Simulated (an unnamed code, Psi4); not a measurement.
# The cost of calculations on HgF2

HgF2 has 3 atoms, and is taken here as neutral and with spin multiplicity 3, which need not be its ground state. A run at the RPA@PBE/def2-TZVP level (105 basis functions) took 8.5 s in the unnamed code, on 2 threads of an AMD EPYC 7571, building on an earlier run.

Neighbour distances: Hg–F 2.15 Å. Single points, computed with the unnamed code. Settings: def2-TZVP (105 functions); unrestricted; no search from other starts; core potential; started from an earlier run. Each one ran with 2 threads of an AMD EPYC 7571.

| Method | Energy (hartree) | Correlation energy (hartree) | Wall time | Notes |
| --- | --- | --- | --- | --- |
| BLYP-D4 | −353.11504 | – | 6.5 s |  |
| PBE-D4 | −352.98737 | – | 5.5 s |  |
| r²SCAN-D4 | −353.12120 | – | 12 s |  |
| LC-ωPBE | −353.02429 | – | 13 s |  |
| r²SCANh-D4 | −353.08137 | – | 12 s |  |
| ωB97M-V | −352.98091 | – | 50 s |  |
| MP2 | −352.25323 | −0.90278 | 4.4 s | 2 frozen orbitals |
| RPA@PBE | −352.60693 | −1.33113 | 8.5 s | 2 frozen orbitals |

No ratio to PBE-D4 is drawn for the higher levels, because of a start from an earlier run.

Another geometry was used too. Neighbour distances: Hg–F 1.85 Å. Single points, computed with Psi4 1.11. Settings: def2-SVP (60 functions); unrestricted; core potential. Hardware for each run: 1 thread of an Intel Xeon Platinum 8223CL (Skylake/Cascade Lake).

| Method | Energy (hartree) | Dipole (D) | Notes |
| --- | --- | --- | --- |
| revPBE | −352.80130 | 0.10 |  |
| r²SCAN | −352.76596 | 0.14 |  |
| ωB97M-V | −352.57865 | 0.15 |  |
| B2PLYP | −352.35390 | – | 2 frozen orbitals; density fitting for correlation |

The RPA@PBE/def2-TZVP run was launched with `dft run in.yaml --threads 2 --pin off --events-out ev --progress --plain --max-ram 4352MiB`.

Times are wall-clock times, each measured once on a shared host, where other jobs can slow it. The times of the unnamed code are those of a development build of December 2026. Results belong to these settings; their convergence is not shown here.
